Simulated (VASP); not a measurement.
Timings for Al32As31H: PBEsol and HSE06

The system is a supercell of composition Al32As31H with a charge of +1 per cell. A run at the HSE06 level (64 atoms, 1×1×1 k mesh) finished in 20 min in VASP, on one NVIDIA H100 GPU and 4 MPI ranks on an AMD EPYC 7R13 (Zen 3).

Cell: 64 atoms, edges of 11.348 Å, angles of 90°, 22.83 Å³ per atom. Single points with forces, stress, populations and fields on a grid, run with VASP 6.6.1. Settings: plane waves to 400 eV with PAW (Al, As, H); a 1×1×1 k mesh; spin-polarised.

Method  Largest force (eV/Å)  Net moment (μB)  Wall time  Hardware                                              Notes
PBEsol  0.115                 0.87             9.0 min    1 MPI rank, Intel Xeon
HSE06   0.415                 1.00             20 min     1 × NVIDIA H100 + 4 MPI ranks, AMD EPYC 7R13 (Zen 3)  PRECFOCK = Fast

No ratio is drawn from the two times, since the runs differ in hardware and settings. The time of HSE06 includes a first step with PBE, which took 5.0 min. A busy host probably lengthened the run of HSE06.

Each step of the HSE06 run was launched with:
    mpirun -np 4 vasp_gam > vasp.out

Times are wall-clock times, each measured once on a shared host, where other jobs can slow it. Other jobs may have used the GPU too. The results hold for the settings shown, and need not be converged.
